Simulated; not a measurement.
# How long does CCSD(T) take for CH4BI?

CH4BI has 7 atoms, and is taken here as neutral and with spin multiplicity 1. A run at the CCSD(T)/def2-TZVPP level (168 basis functions) took 42 s, on 2 threads of an Arm Neoverse V2. Every run below took under a minute.

Neighbour distances include: C–I 2.18 Å, B–I 2.50 Å, B–C 1.55 Å, C–H 1.09 Å. Single points, computed with an electronic-structure code. Settings: core potential. Hardware for each run: 2 threads of an Arm Neoverse V2.

| Method | Basis | Energy (hartree) | Correlation energy (hartree) | HOMO–LUMO gap (eV) | Dipole (D) | Wall time | Notes |
| --- | --- | --- | --- | --- | --- | --- | --- |
| BLYP-D4 | def2-TZVPP (168 functions) | −362.99084 | – | 4.16 | – | 1.6 s |  |
| revPBE-D4 | def2-TZVPP (168 functions) | −363.11279 | – | 4.27 | – | 1.6 s |  |
| B97M-V | def2-TZVPP (168 functions) | −363.07120 | – | 4.81 | – | 8.0 s |  |
| r²SCAN-D4 | def2-TZVPP (168 functions) | −363.14799 | – | 4.74 | 1.47 | 3.3 s | also forces |
| HSE06-D4 | def2-TZVPP (168 functions) | −362.99858 | – | 5.53 | – | 2.3 s |  |
| PBE0-D4 | def2-TZVPP (168 functions) | −363.00497 | – | 6.30 | – | 2.1 s |  |
| ωB97X-V | def2-TZVPP (168 functions) | −363.04553 | – | 10.67 | – | 6.5 s |  |
| B2PLYP | def2-TZVPP (168 functions) | −362.84183 | – | – | – | 3.9 s | 6 frozen orbitals |
| MP2 | def2-QZVPP (316 functions) | −362.52297 | −0.97261 | – | – | 12 s | 6 frozen orbitals |
| RPA@PBE | def2-TZVPP (168 functions) | −362.64059 | −1.12523 | – | – | 4.3 s | 6 frozen orbitals |
| CCSD(T) | def2-TZVPP (168 functions) | −362.34785 | −0.80207 | – | – | 42 s | 6 frozen orbitals |

On like hardware and at like settings, B2PLYP/def2-TZVPP took about 2.5 times as long as BLYP-D4/def2-TZVPP, RPA@PBE/def2-TZVPP about 2.7 times and CCSD(T)/def2-TZVPP about 27 times. No ratio to BLYP-D4/def2-TZVPP is drawn for r²SCAN-D4/def2-TZVPP or MP2/def2-QZVPP, since the runs differ in settings.

The CCSD(T)/def2-TZVPP run was launched with `dft run in.yaml --threads 2 --pin off --events-out ev --progress --plain --max-ram 4352MiB`.

Each time is the wall time of a single run on a host shared with other jobs, which makes it rough. The times of the program are those of a development build of December 2026. Unless noted, its times include a search for a lower state from other starts. The results hold for the settings shown, and need not be converged.
